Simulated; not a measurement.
Timings for C2H2AlF5O: PBE, CCSD(T) and more

C2H2AlF5O has 11 atoms, and is taken here with a charge of +1 and with spin multiplicity 2. A run at the CCSD(T)/def2-TZVPP level (318 basis functions) finished in 4.6 min, on one NVIDIA H100 GPU and 2 threads of an AMD EPYC 7R13 (Zen 3). Every run below took under five minutes.

Neighbour distances include: Al–F 1.64 to 2.03 Å, Al–O 1.72 Å, C–F 1.31 to 1.43 Å, C–O 1.38 Å. Single points, run with an electronic-structure code. Settings: unrestricted. Hardware for each run: one NVIDIA H100 GPU and 2 threads of an AMD EPYC 7R13 (Zen 3).

Method     Basis                       Energy (hartree)  Correlation energy (hartree)  Wall time  Notes
PBE-D4     def2-TZVPP (318 functions)  −893.63086        –                             29 s
r²SCAN-D4  def2-TZVPP (318 functions)  −894.09978        –                             28 s
B3LYP-D4   def2-TZVPP (318 functions)  −894.41944        –                             24 s
PBE0-D4    def2-TZVPP (318 functions)  −893.63703        –                             29 s
ωB97M-V    def2-TZVPP (318 functions)  −894.21432        –                             31 s
B2PLYP     def2-TZVPP (318 functions)  −893.89832        –                             20 s       13 frozen orbitals
MP2        def2-QZVPP (586 functions)  −893.03316        −1.97622                      44 s       13 frozen orbitals
CCSD(T)    def2-TZVPP (318 functions)  −892.91628        −1.89742                      4.6 min    13 frozen orbitals

No ratio to PBE-D4/def2-TZVPP is drawn for the higher levels, because of different settings or searches for a lower state. A busy host probably lengthened the run of MP2/def2-QZVPP.

The CCSD(T)/def2-TZVPP run was launched with:
    dft run in.yaml --threads 2 --pin off --events-out ev --progress --plain --max-ram 32768MiB --backend cuda --devices 0, --max-vram 18GiB

Each time is the wall time of a single run on a host shared with other jobs, which makes it rough. Other jobs may have used the GPU too. The program was a development build of December 2026, and later builds may differ in speed. Unless noted, its times include a search for a lower state from other starts. Results belong to these settings; their convergence is not shown here.
